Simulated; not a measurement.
# How long does PBE0 take for In6?

In6 has 6 atoms, and is taken here as neutral and with spin multiplicity 3, which need not be its ground state. A run at the PBE0-D4/def2-TZVPD level (336 basis functions) took 39 s, on 4 threads of an Arm Neoverse V2.

Neighbour distances: In–In 2.87 to 3.23 Å. Single points, run with an electronic-structure code. Settings: def2-TZVPD (336 functions); unrestricted; no search from other starts; core potential. Hardware for each run: 4 threads of an Arm Neoverse V2.

| Method | Energy (hartree) | Wall time | Notes |
| --- | --- | --- | --- |
| PBE-D4 | −1141.05376 | 16 s | started from an earlier run |
| r²SCAN-D4 | −1141.43022 | 35 s | started from an earlier run |
| PBE0-D4 | −1141.01416 | 39 s |  |

No ratio to PBE-D4 is drawn for r²SCAN-D4 or PBE0-D4, because of different settings or a start from an earlier run.

The PBE0-D4 run was launched with `dft run in.yaml --threads 4 --pin off --events-out ev --progress --plain --max-ram 6963MiB`.

Each time is the wall time of a single run on a host shared with other jobs, which makes it rough. The program was a development build of December 2026, and later builds may differ in speed. Results belong to these settings; their convergence is not shown here.
